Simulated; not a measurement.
# CH6CuSbSi: results and run times by method

CH6CuSbSi (SMILES C[Si+]([CuH-])[SbH2]) has 10 atoms, and is taken here as neutral and with spin multiplicity 1. A run at the r²SCAN-D4/def2-SVP level (119 basis functions) took 4.5 s, on 2 threads of an Intel Xeon at 2.5 GHz (Skylake/Cascade Lake). Every run below took under a minute.

Neighbour distances include: Si–Sb 2.66 Å, Cu–Si 2.26 Å, Si–C 1.93 Å, Sb–H 1.69 to 1.70 Å. Single points, computed with an electronic-structure code. Hardware for each run: 2 threads of an Intel Xeon at 2.5 GHz (Skylake/Cascade Lake).

| Method | Basis | Energy (hartree) | Wall time | Notes |
| --- | --- | --- | --- | --- |
| r²SCAN-D4 | def2-SVP (119 functions) | −2211.59548 | 4.5 s | no search from other starts; core potential |
| HF | STO-3G (65 functions) | −8198.16040 | 16 s |  |

No cost ratio is given, since the runs differ in settings.

The r²SCAN-D4/def2-SVP run was launched with `dft run input.yaml --threads 2 --pin off --max-ram 4350MiB --events-out events.jsonl --progress --plain --runs-dir runs`.

Each time is the wall time of a single run on a host shared with other jobs, which makes it rough. The times of the program are those of a development build of December 2026. Unless noted, its times include a search for a lower state from other starts. The results hold for the settings shown, and need not be converged.
